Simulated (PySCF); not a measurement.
# How long does B3LYP take for C2H5AlBrN?

C2H5AlBrN (SMILES C#[N+][AlH-]([CH3])[Br]) has 10 atoms, and is taken here as neutral and with spin multiplicity 1. An NMR calculation at the B3LYP/pcSseg-2 level (284 basis functions) finished in 49 s in PySCF, on 1 thread of an Arm Neoverse V1.

Neighbour distances include: Al–Br 2.31 Å, Al–N 2.07 Å, Al–C 1.96 Å, C–N 1.15 Å. NMR calculations, computed with PySCF 2.14.0 (with in-house routines). Settings: pcSseg-2 (284 functions); density fitting. Each one ran with 1 thread of an Arm Neoverse V1.
- BP86: 50 s; mean C shielding 124.9 ppm, mean H shielding 29.72 ppm, HOMO–LUMO gap 3.17 eV
- PBE: 49 s; mean C shielding 124.9 ppm, mean H shielding 29.67 ppm, HOMO–LUMO gap 3.15 eV
- B3LYP: 49 s; mean C shielding 125.1 ppm, mean H shielding 29.99 ppm, HOMO–LUMO gap 4.88 eV
- CAM-B3LYP: 66 s; mean C shielding 127.5 ppm, mean H shielding 29.98 ppm, HOMO–LUMO gap 7.82 eV
- PBE0: 43 s; mean C shielding 129.0 ppm, mean H shielding 29.84 ppm, HOMO–LUMO gap 5.39 eV

At the same numerical settings on the same kind of machine, PBE0 took about 0.87 times as long as PBE. A ratio under one can come from fewer iterations or a quieter host.

Times are wall-clock times, each measured once on a host shared with other jobs, which makes it rough. The results hold for the settings shown, and need not be converged.
